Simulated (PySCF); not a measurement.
# What mPW1PW91 and B3LYP cost for C9H8S

C9H8S (SMILES Cc1cccc2sccc12) has 18 atoms, and is taken here as neutral and with spin multiplicity 1. A run at the B3LYP/def2-SVP level (184 basis functions) took 23 s in PySCF, on 1 thread of an Intel Xeon Platinum 8375C (Ice Lake). Every run below took under a minute.

Neighbour distances: C–S 1.73 to 1.74 Å, C–C 1.35 to 1.50 Å, C–H 1.07 to 1.09 Å. NMR calculation, run with PySCF 2.14.0 (with in-house routines). Settings: pcSseg-1 (217 functions); density fitting; continuum solvent, benzene. mPW1PW91 took 55 s on 1 thread of an Intel Xeon Platinum 8375C (Ice Lake). Result: mean C shielding 63.9 ppm, mean H shielding 25.89 ppm, HOMO–LUMO gap 5.47 eV.

The geometry is the same as above. Single point, computed with PySCF 2.14.0 (with in-house routines). Settings: def2-SVP (184 functions); density fitting; continuum solvent, benzene. B3LYP took 23 s on 1 thread of an Intel Xeon Platinum 8375C (Ice Lake). Result: energy −745.61573 hartree, HOMO–LUMO gap 5.12 eV, dipole 1.03 D.

Each time is the wall time of a single run on a shared host, where other jobs can slow it. The results hold for the settings shown, and need not be converged.
